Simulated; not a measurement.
# The cost of calculations on BeBHS

BeBHS (SMILES [Be]1[BH][S]1) has 4 atoms, and is taken here as neutral and with spin multiplicity 3, which need not be its ground state. A run at the CCSD(T)/def2-TZVPP level (106 basis functions) finished in 21 s, on 1 thread of an Intel Xeon at 2.5 GHz (Skylake/Cascade Lake).

Neighbour distances: B–S 1.71 Å, Be–S 2.02 Å, Be–B 2.01 Å, B–H 1.18 Å. Single point, run with an electronic-structure code. Settings: def2-TZVPP (106 functions); unrestricted. CCSD(T) (6 frozen orbitals) took 21 s on 1 thread of an Intel Xeon at 2.5 GHz (Skylake/Cascade Lake). Result: energy −437.77117 hartree, correlation energy −0.35227 hartree.

Another geometry was used too. Neighbour distances: B–S 1.79 Å, Be–S 1.96 Å, Be–B 1.71 Å, B–H 1.17 Å. Single point, run with an electronic-structure code. Settings: def2-SVP (46 functions); unrestricted; no search from other starts. r²SCAN-D4 took 3.3 s on 1 thread of an Intel Xeon at 2.5 GHz (Skylake/Cascade Lake). Result: energy −438.08718 hartree.

The CCSD(T)/def2-TZVPP run was launched with `dft run input.yaml --threads 1 --pin off --max-ram 2610MiB --events-out events.jsonl --progress --plain --runs-dir runs`.

Times are wall-clock times, each measured once on a host shared with other jobs, which makes it rough. The times of the program are those of a development build of December 2026. Unless noted, its times include a search for a lower state from other starts. Results belong to these settings; their convergence is not shown here.
